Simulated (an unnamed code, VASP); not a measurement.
Timings for PtTe: B3LYP and more

The system is a crystal of composition PtTe. A relaxation of cell and atoms at the B3LYP level (2 atoms, 4×4×4 k mesh) took 31 s in the unnamed code, on one NVIDIA H100 GPU and 2 threads of an AMD EPYC 7R13 (Zen 3).

Starting cell: 2 atoms, space group P-6m2, edges of 3.955, 3.955 and 3.860 Å, angles of 90°, 90° and 120°, 26.14 Å³ per atom. Relaxations of cell and atoms, computed with the unnamed code. Settings: no spin polarisation.

Method   Basis        k mesh  Relaxed volume (Å³/atom)  Gap (eV)  Wall time  Hardware                                            Notes
r²SCAN   PAW, 500 eV  8×8×7   22.20                     none      52 s       2 threads, Arm Neoverse V1                          also fields on a grid
HF       PAW, 420 eV  4×4×4   23.63                     none      50 s       1 × NVIDIA H100 + 2 threads, AMD EPYC 7R13 (Zen 3)
B3LYP    PAW, 420 eV  4×4×4   23.28                     none      31 s       1 × NVIDIA H100 + 2 threads, AMD EPYC 7R13 (Zen 3)
PBE0     PAW, 420 eV  4×4×4   21.86                     none      32 s       1 × NVIDIA H100 + 2 threads, AMD EPYC 7R13 (Zen 3)
PBEsol0  PAW, 420 eV  4×4×4   21.27                     none      39 s       1 × NVIDIA H100 + 2 threads, AMD EPYC 7R13 (Zen 3)

No ratio to r²SCAN is drawn for B3LYP, PBE0 or PBEsol0, since the runs differ in hardware and settings.

The cell is the same as at the start above. Single points with forces and stress, computed with VASP 6.6.1. Settings: no spin polarisation.

Method   Basis                 k mesh  Gap (eV)  Pressure (GPa)
PBE      PAW (Pt, Te), 520 eV  8×8×7   none      −11.7
r²SCAN   PAW (Pt, Te), 550 eV  8×8×7   none      −13.4
r²SCANh  PAW (Pt, Te), 440 eV  4×4×4   none      −14.7

Each step of the r²SCANh run was launched with:
    mpirun -np 1 vasp_std > vasp.out

Times are wall-clock times, each measured once on a shared host, where other jobs can slow it. Other jobs may have used the GPU too. The unnamed code was a development build of December 2026, and later builds may differ in speed. The 4×4×4 mesh is coarse, and a denser one would cost more. The results hold for the settings shown, and need not be converged.
